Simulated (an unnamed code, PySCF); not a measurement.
# C4H3Se at 15 levels of theory: results, times and hardware

C4H3Se (SMILES [c]1ccc[se]1) has 8 atoms, and is taken here as neutral and with spin multiplicity 2. A run at the CCSD(T)/def2-TZVPP level (214 basis functions) finished in 6.0 min in the unnamed code, on 4 threads of an Arm Neoverse V2.

Neighbour distances: C–Se 1.84 to 1.87 Å, C–C 1.34 to 1.43 Å, C–H 1.08 Å. Single points, run with the unnamed code. Settings: unrestricted.

| Method | Basis | Energy (hartree) | Correlation energy (hartree) | Dipole (D) | Wall time | Hardware | Notes |
| --- | --- | --- | --- | --- | --- | --- | --- |
| BLYP-D4 | def2-TZVPP (214 functions) | −2555.72023 | – | – | 4.1 s | 4 threads, Arm Neoverse V2 |  |
| revPBE-D4 | def2-TZVPP (214 functions) | −2555.51779 | – | – | 3.5 s | 4 threads, Arm Neoverse V2 |  |
| B97M-V | def2-TZVPP (214 functions) | −2555.29696 | – | – | 14 s | 4 threads, Arm Neoverse V2 |  |
| r²SCAN-D4 | def2-TZVPP (214 functions) | −2555.63190 | – | 1.03 | 7.5 s | 4 threads, Arm Neoverse V2 | also forces |
| HF | STO-3G (41 functions) | −2524.82758 | – | – | 1.5 s | 1 thread, Arm Neoverse V1 |  |
| BHLYP-D4 | def2-TZVPP (214 functions) | −2555.62398 | – | – | 6.0 s | 4 threads, Arm Neoverse V2 |  |
| HSE06-D4 | def2-TZVPP (214 functions) | −2555.25780 | – | – | 4.7 s | 4 threads, Arm Neoverse V2 |  |
| PBE0-D4 | def2-TZVPP (214 functions) | −2555.26373 | – | – | 5.5 s | 4 threads, Arm Neoverse V2 |  |
| B2PLYP | def2-TZVPP (214 functions) | −2555.21065 | – | – | 8.0 s | 4 threads, Arm Neoverse V2 | 13 frozen orbitals |
| MP2 | def2-QZVPP (407 functions) | −2554.25556 | −1.18112 | – | 63 s | 4 threads, Arm Neoverse V2 | 13 frozen orbitals |
| RPA@PBE | def2-TZVPP (214 functions) | −2554.32078 | −1.36368 | – | 8.5 s | 4 threads, Arm Neoverse V2 | 13 frozen orbitals |
| CCSD(T) | def2-TZVPP (214 functions) | −2553.94742 | −0.92668 | – | 6.0 min | 4 threads, Arm Neoverse V2 | 13 frozen orbitals |

No ratio to BLYP-D4/def2-TZVPP is drawn for the higher levels, because of different settings or searches for a lower state. ⟨S²⟩ of the unrestricted determinant reaches 1.48, against 0.75 for a pure spin state.

Another geometry was used too. Neighbour distances: C–Se 1.84 to 1.87 Å, C–C 1.35 to 1.44 Å, C–H 1.09 Å. Single points, computed with PySCF 2.14.0 (with in-house routines). Settings: def2-TZVP (190 functions); unrestricted; density fitting. Hardware for each run: 1 thread of an Arm Neoverse V2.

| Method | Energy (hartree) | Dipole (D) |
| --- | --- | --- |
| OPBE | −2556.35804 | 1.02 |
| M06-L | −2555.62880 | 0.83 |
| HF | −2553.01895 | 1.33 |
| B3LYP-D3(BJ) | −2555.77453 | 1.04 |

With matching settings and hardware, B3LYP-D3(BJ) took about as long as OPBE. No ratio to OPBE is drawn for M06-L, since the runs differ in settings. ⟨S²⟩ of the unrestricted determinant reaches 1.20, against 0.75 for a pure spin state.

The CCSD(T)/def2-TZVPP run was launched with `dft run in.yaml --threads 4 --pin off --events-out ev --progress --plain --max-ram 10444MiB`.

Times are wall-clock times, each measured once on a host shared with other jobs, which makes it rough. The unnamed code was a development build of December 2026, and later builds may differ in speed. Unless noted, its times include a search for a lower state from other starts. Results belong to these settings; their convergence is not shown here.
